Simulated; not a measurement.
# The cost of calculations on C12H32Ga2N2

C12H32Ga2N2 has 48 atoms, and is taken here as neutral and with spin multiplicity 1. A run at the RPA@PBE/def2-SVP level (420 basis functions) took 21 s, on one NVIDIA H100 GPU and 2 threads of an AMD EPYC 7R13 (Zen 3), building on an earlier run. Every run below took under a minute.

Neighbour distances include: Ga–Ga 2.91 Å, Ga–N 2.04 to 2.05 Å, Ga–C 1.99 Å, C–N 1.46 to 1.47 Å. Single points, run with an electronic-structure code. Settings: no search from other starts. Hardware for each run: one NVIDIA H100 GPU and 2 threads of an AMD EPYC 7R13 (Zen 3).

| Method | Basis | Energy (hartree) | Correlation energy (hartree) | HOMO–LUMO gap (eV) | Dipole (D) | Wall time | Notes |
| --- | --- | --- | --- | --- | --- | --- | --- |
| PBE-D4 | def2-TZVP (722 functions) | −4434.68183 | – | 4.98 | 0.57 | 12 s | density fitting; started from an earlier run; also forces |
| r²SCAN-D4 | def2-TZVP (722 functions) | −4435.67682 | – | 5.60 | – | 10 s | density fitting; started from an earlier run |
| HF | def2-TZVP (722 functions) | −4428.68921 | – | 12.60 | – | 9.5 s | density fitting; started from an earlier run |
| B3LYP-D4 | 6-31G (244 functions) | −4435.24631 | – | 6.89 | – | 9.5 s |  |
| PBE0-D4 | def2-TZVP (722 functions) | −4434.86079 | – | 6.99 | – | 11 s | density fitting; started from an earlier run |
| ωB97M-V | def2-TZVP (722 functions) | −4435.50589 | – | 10.61 | – | 21 s | density fitting; started from an earlier run |
| MP2 | def2-SVP (420 functions) | −4430.13536 | −2.55844 | – | – | 15 s | 32 frozen orbitals; started from an earlier run |
| RPA@PBE | def2-SVP (420 functions) | −4431.57471 | −4.15299 | – | – | 21 s | 32 frozen orbitals; started from an earlier run |

No ratio to PBE-D4/def2-TZVP is drawn for the higher levels, since the runs differ in settings.

The RPA@PBE/def2-SVP run was launched with `dft run in.yaml --threads 2 --pin off --events-out ev --progress --plain --max-ram 32768MiB --backend cuda --devices 0, --max-vram 18GiB`.

Each time is the wall time of a single run on a host shared with other jobs, which makes it rough. Other jobs may have used the GPU too. The times of the program are those of a development build of December 2026. The results hold for the settings shown, and need not be converged.
